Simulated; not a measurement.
# C5H7BGeO at 3 levels of theory: results, times and hardware

C5H7BGeO (SMILES O=CC1=CB[C]([GeH3])=C1) has 15 atoms, and is taken here as neutral and with spin multiplicity 1. A run at the CCSD(T)/def2-SVP level (165 basis functions) finished in 3.3 min, on 2 threads of an Arm Neoverse V1. Every run below took under five minutes.

Neighbour distances include: Ge–C 1.93 Å, C–O 1.21 Å, C–C 1.36 to 1.51 Å, B–C 1.58 to 1.60 Å. Single points, run with an electronic-structure code. Each run used 2 threads of an Arm Neoverse V1.

| Method | Basis | Energy (hartree) | Correlation energy (hartree) | Wall time | Notes |
| --- | --- | --- | --- | --- | --- |
| MP2 | def2-TZVPP (363 functions) | −2369.72304 | −1.35222 | 38 s | 16 frozen orbitals |
| CCSD(T) | def2-SVP (165 functions) | −2369.00564 | −1.22610 | 3.3 min | 16 frozen orbitals |

No cost ratio is given, since the runs differ in settings.

Another geometry was used too. Neighbour distances include: Ge–C 1.94 Å, C–O 1.21 Å, C–C 1.34 to 1.49 Å, B–C 1.57 to 1.58 Å. Single point, run with an electronic-structure code. Settings: def2-SVP (165 functions); no search from other starts. r²SCAN-D4 took 6.9 s on 2 threads of an Arm Neoverse V1. Result: energy −2371.08138 hartree, HOMO–LUMO gap 1.84 eV.

The CCSD(T)/def2-SVP run was launched with `dft run input.yaml --threads 2 --pin off --max-ram 5220MiB --events-out events.jsonl --progress --plain --runs-dir runs`.

Each time is the wall time of a single run on a host shared with other jobs, which makes it rough. The program was a development build of December 2026, and later builds may differ in speed. Unless noted, its times include a search for a lower state from other starts. Results belong to these settings; their convergence is not shown here.
